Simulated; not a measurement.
# Timings for VIn31O48: PBEsol and r²SCAN

The system is a supercell of composition VIn31O48 with a charge of −1 per cell. A run at the r²SCAN level (80 atoms, 1×1×1 shifted k mesh) needed 14 s, on one NVIDIA H100 GPU and 4 threads of an AMD EPYC 7R13 (Zen 3).

Cell: 80 atoms, edges of 10.161 Å, angles of 90°, 13.12 Å³ per atom. Single point with forces, populations and analysis of states, run with an electronic-structure code. Settings: plane waves to 500 eV with PAW; a 1×1×1 shifted k mesh; spin-polarised; symmetry off. r²SCAN took 14 s on one NVIDIA H100 GPU and 4 threads of an AMD EPYC 7R13 (Zen 3). Result: gap 0.07 eV, largest force 1.289 eV/Å, net moment 1.05 μB.

The forces show that the atoms are well away from equilibrium.

Starting cell: 80 atoms, edges of 10.161 Å, angles of 90°, 13.12 Å³ per atom. Its atoms' positions may differ from those above. Relaxation of the atoms, computed with an electronic-structure code. Further output: populations. Settings: plane waves to 420 eV with PAW; a 1×1×1 shifted k mesh; spin-polarised; symmetry off. PBEsol took 25 s on one NVIDIA GB200 GPU and 8 threads of an Arm Neoverse V2. Result: gap 0.08 eV, net moment 1.00 μB.

The r²SCAN run was launched with `dft run in.yaml --threads 4 --pin off --max-ram 42750MiB --runs-dir r --events-out ev --progress --plain --backend cuda --devices 0, --max-vram 37GiB`.

Times are wall-clock times, each measured once on a shared host, where other jobs can slow it. Other jobs may have used the GPU too. The program was a development build of December 2026, and later builds may differ in speed. With spin, its times can include a search for a lower state. Gaps lie between the cell's highest filled and lowest empty level on the k mesh. The results hold for the settings shown, and need not be converged.
